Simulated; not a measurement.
# Timings for NbHO3: PBE, CCSD(T) and more

NbHO3 has 5 atoms, and is taken here with a charge of +1 and with spin multiplicity 2. A run at the CCSD(T)/def2-TZVPP level (163 basis functions) finished in 4.7 min, on 2 threads of an Arm Neoverse V2, building on an earlier run. Every run below took under five minutes.

Neighbour distances: Nb–O 1.72 to 1.93 Å, O–H 0.96 Å. Single points, computed with an electronic-structure code. Settings: unrestricted; no search from other starts; core potential; started from an earlier run. Hardware for each run: 2 threads of an Arm Neoverse V2.

| Method | Basis | Energy (hartree) | Correlation energy (hartree) | Wall time | Notes |
| --- | --- | --- | --- | --- | --- |
| PBE-D4 | def2-TZVP (139 functions) | −282.92613 | – | 3.3 s |  |
| r²SCAN-D4 | def2-TZVP (139 functions) | −283.04234 | – | 6.0 s |  |
| PBE0-D4 | def2-TZVP (139 functions) | −282.84961 | – | 3.5 s |  |
| CCSD(T) | def2-TZVPP (163 functions) | −282.56540 | −1.15784 | 4.7 min | 3 frozen orbitals |

No ratio to PBE-D4/def2-TZVP is drawn for r²SCAN-D4/def2-TZVP, PBE0-D4/def2-TZVP or CCSD(T)/def2-TZVPP, because of different settings or a start from an earlier run. ⟨S²⟩ of the unrestricted determinant reaches 1.16, against 0.75 for a pure spin state. The T1 diagnostic reaches 0.052, so coupled cluster is less dependable here than usual.

The CCSD(T)/def2-TZVPP run was launched with `dft run in.yaml --threads 2 --pin off --events-out ev --progress --plain --max-ram 4352MiB`.

Times are wall-clock times, each measured once on a shared host, where other jobs can slow it. The times of the program are those of a development build of December 2026. Results belong to these settings; their convergence is not shown here.
